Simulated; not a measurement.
# K4Ta3NbO12: results and run times by method

The system is a crystal of composition K4Ta3NbO12. A run at the r²SCAN level (20 atoms, 5×5×5 k mesh) took 83 s, on 1 thread of an Arm Neoverse V2. Every run below took under five minutes.

Cell: 20 atoms, space group R-3m, edges of 9.880 Å, angles of 33.6°, 13.12 Å³ per atom. Single points with forces, stress, populations and field gradients, computed with an electronic-structure code. Settings: a 5×5×5 k mesh; no spin polarisation. Hardware for each run: 1 thread of an Arm Neoverse V2.
- PBE (plane waves to 420 eV with PAW; also fields on a grid): 48 s; gap 1.93 eV, pressure −1.1 GPa, largest force 0.274 eV/Å
- r²SCAN (plane waves to 500 eV with PAW): 83 s; gap 2.31 eV, pressure −6.0 GPa, largest force 0.203 eV/Å

No cost ratio is given, since the runs differ in settings.

The r²SCAN run was launched with `dft run input.yaml --threads 1 --pin off --max-ram 2560MiB --backend cpu --events-out ev --progress --plain --runs-dir out`.

Times are wall-clock times, each measured once on a host shared with other jobs, which makes it rough. The program was a development build of December 2026, and later builds may differ in speed. Gaps are read on the k mesh, which can miss the band edges. The results hold for the settings shown, and need not be converged.
